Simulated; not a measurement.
# VHO2Cl2: results and run times by method

VHO2Cl2 (SMILES [O]=[V]([OH])([Cl])[Cl]) has 6 atoms, and is taken here as neutral and with spin multiplicity 3, which need not be its ground state. A run at the MP2/cc-pVDZ level (112 basis functions) needed 5.8 min, on 1 thread of an Arm Neoverse N1.

Neighbour distances: V–Cl 2.14 Å, V–O 1.54 to 1.74 Å, O–H 0.96 Å. Single points, run with an electronic-structure code. Settings: unrestricted. Each one ran with 1 thread of an Arm Neoverse N1.

| Method | Basis | Energy (hartree) | Correlation energy (hartree) | Wall time | Notes |
| --- | --- | --- | --- | --- | --- |
| HF | cc-pVDZ (112 functions) | −2012.23546 | – | 2.7 min |  |
| B3LYP | 6-31G* (106 functions) | −2015.45531 | – | 3.0 min |  |
| MP2 | cc-pVDZ (112 functions) | −2013.22863 | −0.99317 | 5.8 min | 17 frozen orbitals |

No ratio to HF/cc-pVDZ is drawn for B3LYP/6-31G* or MP2/cc-pVDZ, since the runs differ in settings.

The MP2/cc-pVDZ run was launched with `dft run molecule.yaml --threads 1 --pin off --max-ram 2610MiB --events-out events.jsonl --progress --plain --runs-dir runs`.

Each time is the wall time of a single run on a host shared with other jobs, which makes it rough. The program was a development build of December 2026, and later builds may differ in speed. Unless noted, its times include a search for a lower state from other starts. Results belong to these settings; their convergence is not shown here.
